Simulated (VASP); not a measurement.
# AgAs at 2 levels of theory: results, times and hardware

The system is a crystal of composition AgAs. A relaxation of cell and atoms at the r²SCAN+U level (2 atoms, 6×6×6 k mesh) needed 2.7 min in VASP, with 1 MPI rank on an Intel Xeon (Emerald Rapids).

Starting cell: 2 atoms, space group Fm-3m, edges of 4.006 Å, angles of 60°, 22.72 Å³ per atom. Relaxations of cell and atoms, computed with VASP 6.6.1. Settings: a 6×6×6 k mesh; no spin polarisation.
- revPBE (plane waves to 500 eV with PAW (Ag, As)): 20 s with 1 MPI rank on an AMD EPYC 9R14 (Zen 4); relaxed volume 20.61 Å³/atom, no gap
- r²SCAN+U (plane waves to 550 eV with PAW (Ag, As); U = 5 eV on Ag): 2.7 min with 1 MPI rank on an Intel Xeon (Emerald Rapids); relaxed volume 19.62 Å³/atom, no gap

No cost ratio is given, since the runs differ in hardware and settings. The time of r²SCAN+U includes a first relaxation with PBE, which took 66 s.

Each step of the r²SCAN+U run was launched with `mpirun -np 1 vasp_std > vasp.out`.

Times are wall-clock times, each measured once on a shared host, where other jobs can slow it. Results belong to these settings; their convergence is not shown here.
